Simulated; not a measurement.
The cost of calculations on CH3Si

CH3Si has 5 atoms, and is taken here with a charge of +1 and with spin multiplicity 3, which need not be its ground state. A run at the CCSDT(Q)/cc-pVTZ level (106 basis functions) finished in 31 s, on one NVIDIA H100 GPU and 2 threads of an AMD EPYC 7R13 (Zen 3). Every run below took under a minute.

Neighbour distances: Si–C 1.89 Å, C–H 1.09 to 1.10 Å. Single points, computed with an electronic-structure code.

Method                Basis                      Energy (hartree)  Correlation energy (hartree)  Wall time  Hardware                                            Notes
PBE                   cc-pVTZ (106 functions)    −328.78658        –                             7.0 s      1 × NVIDIA H100 + 2 threads, AMD EPYC 7R13 (Zen 3)  unrestricted
r²SCAN                cc-pVTZ (106 functions)    −328.94044        –                             4.3 s      1 × NVIDIA H100 + 2 threads, AMD EPYC 7R13 (Zen 3)  unrestricted; also forces
HF                    cc-pVTZ (106 functions)    −328.19275        –                             3.7 s      1 thread, AMD EPYC 7R13 (Zen 3)                     unrestricted
B3LYP                 cc-pVTZ (106 functions)    −329.01528        –                             2.6 s      1 × NVIDIA H100 + 2 threads, AMD EPYC 7R13 (Zen 3)  unrestricted
CAM-B3LYP             cc-pVTZ (106 functions)    −328.96923        –                             9.0 s      1 × NVIDIA H100 + 2 threads, AMD EPYC 7R13 (Zen 3)  unrestricted
PBE0                  cc-pVDZ (47 functions)     −328.79707        –                             2.1 s      1 thread, Arm Neoverse V2                           unrestricted; also forces
B2PLYP                cc-pVTZ (106 functions)    −328.83343        –                             7.0 s      1 × NVIDIA H100 + 2 threads, AMD EPYC 7R13 (Zen 3)  6 frozen orbitals; unrestricted
MP2                   def2-mTZVP (50 functions)  −328.90437        −0.17002                      0.90 s     1 thread, Arm Neoverse V2                           6 frozen orbitals; unrestricted; scalar-relativistic; also forces
RPA@PBE               cc-pVTZ (106 functions)    −328.60882        −0.43754                      10 s       1 × NVIDIA H100 + 2 threads, AMD EPYC 7R13 (Zen 3)  6 frozen orbitals; unrestricted
FIC-NEVPT4(SD)(10,7)  6-31G (28 functions)       −328.25071        –                             1.8 s      1 thread, Arm Neoverse V2                           frozen core; restricted open-shell
CCSD(T)               cc-pVDZ (47 functions)     −328.38930        −0.21946                      5.5 s      1 thread, Arm Neoverse V2                           6 frozen orbitals; unrestricted; also forces
CCSDT(Q)              cc-pVTZ (106 functions)    −328.45535        −0.26258                      31 s       1 × NVIDIA H100 + 2 threads, AMD EPYC 7R13 (Zen 3)  6 frozen orbitals; unrestricted

No ratio to PBE/cc-pVTZ is drawn for the higher levels, because of different hardware or settings or searches for a lower state. A busy host probably lengthened the runs of PBE/cc-pVTZ, CAM-B3LYP/cc-pVTZ and B2PLYP/cc-pVTZ.

The CCSDT(Q)/cc-pVTZ run was launched with:
    dft run in.yaml --threads 2 --pin off --events-out ev --progress --plain --max-ram 24576MiB --backend cuda --devices 0, --max-vram 18GiB

Each time is the wall time of a single run on a host shared with other jobs, which makes it rough. Other jobs may have used the GPU too. The times of the program are those of a development build of December 2026. Unless noted, its times include a search for a lower state from other starts. The results hold for the settings shown, and need not be converged.
